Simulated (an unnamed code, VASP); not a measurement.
# UCeN2: results and run times by method

The system is a crystal of composition UCeN2. A run at the r²SCAN+U level (4 atoms, 6×6×6 k mesh) took 81 min in VASP, with 1 MPI rank on an AMD EPYC 9R45 (Zen 5).

Cell: 4 atoms, space group R-3m, edges of 6.341 Å, angles of 32.8°, 16.66 Å³ per atom. Single points with forces, stress and populations, run with VASP 6.6.1. Settings: plane waves to 880 eV with PAW (Ce, N, U); a 6×6×6 k mesh; spin-polarised.

| Method | Gap (eV) | Pressure (GPa) | Largest force (eV/Å) | Net moment (μB) | Wall time | Hardware | Notes |
| --- | --- | --- | --- | --- | --- | --- | --- |
| r²SCAN+U | none | −2.8 | 0.906 | 2.26 | 81 min | 1 MPI rank, AMD EPYC 9R45 (Zen 5) | U = 3 eV on Ce, 3 eV on U |
| r²SCAN+U | none | 0.9 | 0.071 | 0.91 | 29 min | 1 × NVIDIA H100 + 1 MPI rank, AMD EPYC 7R13 (Zen 3) | U = 3 eV on Ce, 3 eV on U |

No ratio is drawn from the two times, since the runs differ in hardware and settings. The times of r²SCAN+U (CPU) and r²SCAN+U (GPU) include a first step with PBE, which took 19 min and 10 min. A busy host probably lengthened the run of r²SCAN+U (GPU).

Another cell: 4 atoms, space group R-3m, edges of 6.078 Å, angles of 33.4°, 15.15 Å³ per atom. Single point with forces, stress, DOS, populations and fields on a grid, run with the unnamed code. Settings: plane waves to 420 eV with PAW; a 4×4×4 k mesh; no spin polarisation; PBE. Result: no gap, pressure −0.9 GPa, largest force 0.075 eV/Å.

Each step of the r²SCAN+U (CPU) run was launched with `mpirun -np 1 vasp_std > vasp.out`.

Times are wall-clock times, each measured once on a host shared with other jobs, which makes it rough. Other jobs may have used the GPU too. The unnamed code was a development build of December 2026. The 4×4×4 mesh is coarse, and a denser one would cost more. Some runs may not have reached the lowest state. The results hold for the settings shown, and need not be converged.
